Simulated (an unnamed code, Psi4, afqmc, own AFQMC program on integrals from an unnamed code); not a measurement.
# Timings for CH3: PBE, CCSDT(Q) and more

CH3 has 4 atoms, and is taken here as neutral and with spin multiplicity 2. A run at the CCSDT(Q)/cc-pVQZ level (145 basis functions) took 16 s in the unnamed code, on one NVIDIA H100 GPU and 2 threads of an AMD EPYC 7R13 (Zen 3).

Neighbour distances: C–H 1.08 Å. Single points, run with the unnamed code.

| Method | Basis | Energy (hartree) | Correlation energy (hartree) | Wall time | Hardware | Notes |
| --- | --- | --- | --- | --- | --- | --- |
| LDA | cc-pVQZ (145 functions) | −39.44322 | – | 2.1 s | 1 × NVIDIA H100 + 2 threads, AMD EPYC 7R13 (Zen 3) | unrestricted |
| PBE | cc-pVQZ (145 functions) | −39.79103 | – | 1.9 s | 1 × NVIDIA H100 + 2 threads, AMD EPYC 7R13 (Zen 3) | unrestricted |
| r²SCAN | cc-pVQZ (145 functions) | −39.83098 | – | 2.2 s | 1 × NVIDIA H100 + 2 threads, AMD EPYC 7R13 (Zen 3) | unrestricted |
| HF | cc-pVQZ (145 functions) | −39.58028 | – | 0.51 s | 1 thread, AMD EPYC 7R13 (Zen 3) | unrestricted |
| B3LYP | cc-pVQZ (145 functions) | −39.86198 | – | 2.9 s | 1 × NVIDIA H100 + 2 threads, AMD EPYC 7R13 (Zen 3) | unrestricted |
| PBE0 | cc-pVQZ (145 functions) | −39.80178 | – | 2.8 s | 1 × NVIDIA H100 + 2 threads, AMD EPYC 7R13 (Zen 3) | unrestricted |
| ωB97M-V | cc-pVQZ (145 functions) | −39.82096 | – | 4.8 s | 1 × NVIDIA H100 + 2 threads, AMD EPYC 7R13 (Zen 3) | unrestricted |
| B2PLYP | cc-pVQZ (145 functions) | −39.81670 | – | 2.6 s | 1 × NVIDIA H100 + 2 threads, AMD EPYC 7R13 (Zen 3) | 1 frozen orbital; unrestricted |
| RPA@PBE | cc-pVQZ (145 functions) | −39.89348 | −0.32092 | 3.0 s | 1 × NVIDIA H100 + 2 threads, AMD EPYC 7R13 (Zen 3) | 1 frozen orbital; unrestricted |
| CCSD(T) | cc-pVQZ (145 functions) | −39.77245 | −0.19217 | 2.8 s | 1 × NVIDIA H100 + 2 threads, AMD EPYC 7R13 (Zen 3) | 1 frozen orbital; unrestricted |
| CCSDT(Q) | cc-pVQZ (145 functions) | −39.77302 | −0.19274 | 16 s | 1 × NVIDIA H100 + 2 threads, AMD EPYC 7R13 (Zen 3) | 1 frozen orbital; unrestricted |
| CCSDTQ | cc-pVDZ (29 functions) | −39.71631 | −0.15251 | 9.0 s | 1 × NVIDIA H100 + 2 threads, AMD EPYC 7R13 (Zen 3) | 1 frozen orbital; unrestricted |
| full CI | cc-pVDZ (29 functions) | −39.71630 | – | 8.5 s | 1 × NVIDIA H100 + 2 threads, AMD EPYC 7R13 (Zen 3) | 1 frozen orbital; restricted open-shell |

No ratio to PBE/cc-pVQZ is drawn for the higher levels, because of different settings or searches for a lower state. CCSDT(Q)/cc-pVQZ lies 0.57 millihartree below CCSD(T)/cc-pVQZ.

Neighbour distances at the start: C–H 1.08 Å. Geometry optimisations, computed with the unnamed code. Settings: unrestricted.

| Method | Basis | Energy (hartree) | Correlation energy (hartree) | Wall time | Hardware | Notes |
| --- | --- | --- | --- | --- | --- | --- |
| PBE-D4 | def2-TZVPP (73 functions) | −39.78966 | – | 6.0 s | 2 threads, Intel Xeon at 2.5 GHz (Skylake/Cascade Lake) |  |
| r²SCAN-D4 | def2-TZVPP (73 functions) | −39.82914 | – | 8.6 s | 2 threads, Intel Xeon at 2.5 GHz (Skylake/Cascade Lake) |  |
| B3LYP-D4 | def2-TZVPP (73 functions) | −39.86085 | – | 5.7 s | 2 threads, Intel Xeon at 2.5 GHz (Skylake/Cascade Lake) |  |
| B2PLYP | def2-TZVPP (73 functions) | −39.81178 | – | 11 s | 2 threads, Intel Xeon at 2.5 GHz (Skylake/Cascade Lake) | 1 frozen orbital |
| MP2 | def2-TZVPP (73 functions) | −39.73636 | −0.15755 | 6.1 s | 1 thread, Arm Neoverse N1 | 1 frozen orbital |
| CCSD(T) | cc-pV(T+d)Z | −39.76098 | −0.18350 | 40 s | 2 threads, Arm Neoverse N1 | 1 frozen orbital |

No ratio to PBE-D4/def2-TZVPP is drawn for the higher levels, because of different hardware or settings or possibly different numbers of steps.

Neighbour distances: C–H 1.08 Å. Single points, computed with afqmc (an in-house AFQMC program). Settings: unrestricted; 7 correlated electrons; integrals made beforehand.

| Method | Basis | Energy (hartree) | Notes |
| --- | --- | --- | --- |
| AFQMC/HF | cc-pVDZ (29 functions) | −39.71598 | phaseless, with the HF trial state; statistical error 1.11 millihartree |
| AFQMC/HF | aug-cc-pVTZ (115 functions) | −39.76453 | phaseless, with the HF trial state; statistical error 0.77 millihartree |

Neighbour distances: C–H 1.08 Å. Single points, run with Psi4 1.11. Settings: cc-pVTZ (72 functions); unrestricted.

| Method | Energy (hartree) | Correlation energy (hartree) | Notes |
| --- | --- | --- | --- |
| SVWN5 | −39.44219 | – |  |
| M06-L | −39.84379 | – |  |
| ωB97M-V | −39.81741 | – |  |
| B2PLYP | −39.81062 | – | 1 frozen orbital |
| MP2 | −39.73562 | −0.15819 | 1 frozen orbital |
| MP3 | −39.75375 | −0.17631 | 1 frozen orbital |
| CCSD(T) | −39.76097 | −0.18354 | 1 frozen orbital |

MP2 gives 86 % of the correlation energy of CCSD(T).

The CCSDT(Q)/cc-pVQZ run was launched with `dft run in.yaml --threads 2 --pin off --events-out ev --progress --plain --max-ram 15360MiB --backend cuda --devices 0, --max-vram 18GiB`.

Times are wall-clock times, each measured once on a host shared with other jobs, which makes it rough. Other jobs may have used the GPU too. The unnamed code was a development build of December 2026, and later builds may differ in speed. Unless noted, its times include a search for a lower state from other starts. Results belong to these settings; their convergence is not shown here.
